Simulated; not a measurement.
# Ge2Bi2S at 2 levels of theory: results, times and hardware

The system is a crystal of composition Ge2Bi2S. A run at the r²SCAN level (10 atoms, 6×6×6 k mesh) finished in 1.7 min, on 1 thread of an Intel Xeon 6975P-C (Granite Rapids).

Cell: 10 atoms, space group Cmc2_1, edges of 7.086, 7.086 and 7.092 Å, angles of 90°, 90° and 62.7°, 31.64 Å³ per atom. Single points with forces and stress, computed with an electronic-structure code. Settings: a 6×6×6 k mesh; no spin polarisation. Hardware for each run: 1 thread of an Intel Xeon 6975P-C (Granite Rapids).
- PBE (plane waves to 420 eV with PAW; also bands on a path, DOS, Bader charges, populations and fields on a grid): 7.5 min; no gap, pressure 0.0 GPa, largest force 0.005 eV/Å
- r²SCAN (plane waves to 500 eV with PAW): 1.7 min; no gap, pressure −1.5 GPa, largest force 0.283 eV/Å

No ratio is drawn from the two times, since the runs differ in settings.

The r²SCAN run was launched with `dft run input.yaml --threads 1 --pin off --max-ram 2560MiB --backend cpu --events-out ev --progress --plain --runs-dir out`.

Times are wall-clock times, each measured once on a shared host, where other jobs can slow it. The times of the program are those of a development build of December 2026. Results belong to these settings; their convergence is not shown here.
